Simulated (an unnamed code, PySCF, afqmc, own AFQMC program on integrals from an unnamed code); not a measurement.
# BH2: results and run times by method

BH2 has 3 atoms, and is taken here as neutral and with spin multiplicity 4, which need not be its ground state. A run at the CCSDTQ/aug-cc-pVDZ level (41 basis functions) needed 6.0 s in the unnamed code, on one NVIDIA H100 GPU and 2 threads of an AMD EPYC 7R13 (Zen 3).

Neighbour distances: B–H 1.21 Å. Single points, run with the unnamed code.

| Method | Basis | Energy (hartree) | Correlation energy (hartree) | Wall time | Hardware | Notes |
| --- | --- | --- | --- | --- | --- | --- |
| PBE | aug-cc-pVDZ (41 functions) | −25.69440 | – | 0.37 s | 1 thread, AMD EPYC 7R13 (Zen 3) | unrestricted |
| B97M-V | aug-cc-pVDZ (41 functions) | −25.74444 | – | 1.3 s | 1 thread, AMD EPYC 7R13 (Zen 3) | unrestricted |
| r²SCAN | aug-cc-pVDZ (41 functions) | −25.72794 | – | 0.70 s | 1 thread, AMD EPYC 7R13 (Zen 3) | unrestricted |
| HF | aug-cc-pVDZ (41 functions) | −25.56418 | – | 0.12 s | 1 thread, AMD EPYC 7R13 (Zen 3) | unrestricted |
| B3LYP | aug-cc-pVDZ (41 functions) | −25.74252 | – | 0.43 s | 1 thread, AMD EPYC 7R13 (Zen 3) | unrestricted |
| PBE0 | aug-cc-pVDZ (41 functions) | −25.70057 | – | 0.36 s | 1 thread, AMD EPYC 7R13 (Zen 3) | unrestricted |
| ωB97M-V | aug-cc-pVDZ (41 functions) | −25.70556 | – | 1.3 s | 1 thread, AMD EPYC 7R13 (Zen 3) | unrestricted |
| B2PLYP | aug-cc-pVDZ (41 functions) | −25.69820 | – | 0.58 s | 1 thread, AMD EPYC 7R13 (Zen 3) | 1 frozen orbital; unrestricted |
| MP2 | 6-31++G** (31 functions) | −25.62081 | −0.06254 | 0.18 s | 1 thread, Intel Xeon at 2.6 GHz | 1 frozen orbital; restricted open-shell; density fitting; also forces |
| RPA@PBE | aug-cc-pVDZ (41 functions) | −25.72200 | −0.16432 | 0.51 s | 1 thread, AMD EPYC 7R13 (Zen 3) | 1 frozen orbital; unrestricted |
| CCSD(T) | aug-cc-pVDZ (41 functions) | −25.65285 | −0.08867 | 0.67 s | 1 thread, AMD EPYC 7R13 (Zen 3) | 1 frozen orbital; unrestricted |
| CCSD(T) | aug-cc-pVTZ (92 functions) | −25.67045 | −0.10040 | 6.0 s | 1 × NVIDIA H100 + 2 threads, AMD EPYC 7R13 (Zen 3) | 1 frozen orbital; unrestricted; also forces |
| CCSDT(Q) | aug-cc-pVDZ (41 functions) | −25.65362 | −0.08943 | 6.5 s | 1 thread, AMD EPYC 7R13 (Zen 3) | 1 frozen orbital; unrestricted |
| CCSDTQ | aug-cc-pVDZ (41 functions) | −25.65364 | −0.08946 | 6.0 s | 1 × NVIDIA H100 + 2 threads, AMD EPYC 7R13 (Zen 3) | 1 frozen orbital; unrestricted |

No ratio to PBE/aug-cc-pVDZ is drawn for the higher levels, because of different hardware or settings or searches for a lower state. CCSDTQ/aug-cc-pVDZ lies 0.79 millihartree below CCSD(T)/aug-cc-pVDZ. A busy host probably lengthened the run of HF/aug-cc-pVDZ.

Another geometry was used too. Neighbour distances: B–H 1.19 Å. Single point, run with afqmc (an in-house AFQMC program). Settings: cc-pVDZ (24 functions); unrestricted; 5 correlated electrons; integrals made beforehand. AFQMC/CISD (phaseless, with the CISD trial state; statistical error 0.03 millihartree) result: energy −25.64501 hartree.

Another geometry was used too. Neighbour distances: B–H 1.16 Å. Single points, computed with PySCF 2.14.0. Settings: cc-pVDZ (24 functions); unrestricted. Each run used 1 thread of an Arm Neoverse N1.

| Method | Energy (hartree) | Correlation energy (hartree) | Dipole (D) | Notes |
| --- | --- | --- | --- | --- |
| PBE | −25.68325 | – | 1.35 |  |
| r²SCAN | −25.71826 | – | 1.31 |  |
| PBE0 | −25.69066 | – | 1.35 |  |
| B2PLYP | −25.68725 | – | – | 1 frozen orbital |
| MP2 | −25.61785 | −0.06263 | – | 1 frozen orbital |
| CISD | −25.63703 | −0.08181 | – | 1 frozen orbital |
| CCSD(T) | −25.63963 | −0.08442 | – | 1 frozen orbital |
| CCSDT | −25.64013 | −0.08492 | – | 1 frozen orbital |

CCSDT lies 0.50 millihartree below CCSD(T).

Another geometry was used too. Neighbour distances: B–H 1.20 Å. Single point, run with the unnamed code. Settings: def2-SVP (24 functions); restricted open-shell. full CI (1 frozen orbital) took 21 s on one NVIDIA H100 GPU and 1 thread of an AMD EPYC 7R13 (Zen 3). Result: energy −25.62388 hartree.

The CCSDTQ/aug-cc-pVDZ run was launched with `dft run in.yaml --threads 2 --pin off --events-out ev --progress --plain --max-ram 16896MiB --backend cuda --devices 0, --max-vram 18GiB`.

Each time is the wall time of a single run on a host shared with other jobs, which makes it rough. Other jobs may have used the GPU too. The unnamed code was a development build of December 2026, and later builds may differ in speed. Unless noted, its times include a search for a lower state from other starts. Results belong to these settings; their convergence is not shown here.
